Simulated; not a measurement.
Li2S: results and run times by method

Li2S has 3 atoms, and is taken here with a charge of −1 and with spin multiplicity 4, which need not be its ground state. A run at the CCSD(T)/def2-TZVPPD level (95 basis functions) took 1.7 s, on 4 threads of an Arm Neoverse V1, building on an earlier run. Every run below took under ten seconds.

Neighbour distances: Li–S 2.34 Å. Single points, computed with an electronic-structure code. Settings: unrestricted; started from an earlier run. Hardware for each run: 4 threads of an Arm Neoverse V1.

Method     Basis                       Energy (hartree)  Correlation energy (hartree)  Wall time  Notes
BLYP-D4    def2-TZVPD (80 functions)   −413.25576        –                             0.80 s     no search from other starts
PBE-D4     def2-TZVPD (80 functions)   −413.04372        –                             0.70 s     no search from other starts
B97M-V     def2-TZVPD (80 functions)   −413.19726        –                             2.5 s      no search from other starts
r²SCAN-D4  def2-TZVPD (80 functions)   −413.22302        –                             2.6 s      no search from other starts
HF         def2-TZVPD (80 functions)   −412.49644        –                             0.30 s     no search from other starts
PBE0-D4    def2-TZVPD (80 functions)   −413.08707        –                             1.9 s
ωB97X-V    def2-TZVPD (80 functions)   −413.18476        –                             4.9 s      no search from other starts
PBE-QIDH   def2-TZVPD (80 functions)   −413.00506        –                             1.4 s      5 frozen orbitals; no search from other starts
MP2        def2-TZVPD (80 functions)   −412.71210        −0.21565                      0.30 s     5 frozen orbitals; no search from other starts
RPA@PBE    def2-TZVPD (80 functions)   −412.91991        −0.44073                      0.85 s     5 frozen orbitals; no search from other starts
CCSD(T)    def2-TZVPPD (95 functions)  −412.75599        −0.25902                      1.7 s      5 frozen orbitals; no search from other starts

No ratio to PBE-D4/def2-TZVPD is drawn for the higher levels, because of different settings or a start from an earlier run. The highest filled level lies above zero in at least one run, where the extra charge is then held only by the finite basis.

The CCSD(T)/def2-TZVPPD run was launched with:
    dft run in.yaml --threads 4 --pin off --events-out ev --progress --plain --max-ram 3916MiB

Times are wall-clock times, each measured once on a host shared with other jobs, which makes it rough. The times of the program are those of a development build of December 2026. Unless noted, its times include a search for a lower state from other starts. The results hold for the settings shown, and need not be converged.
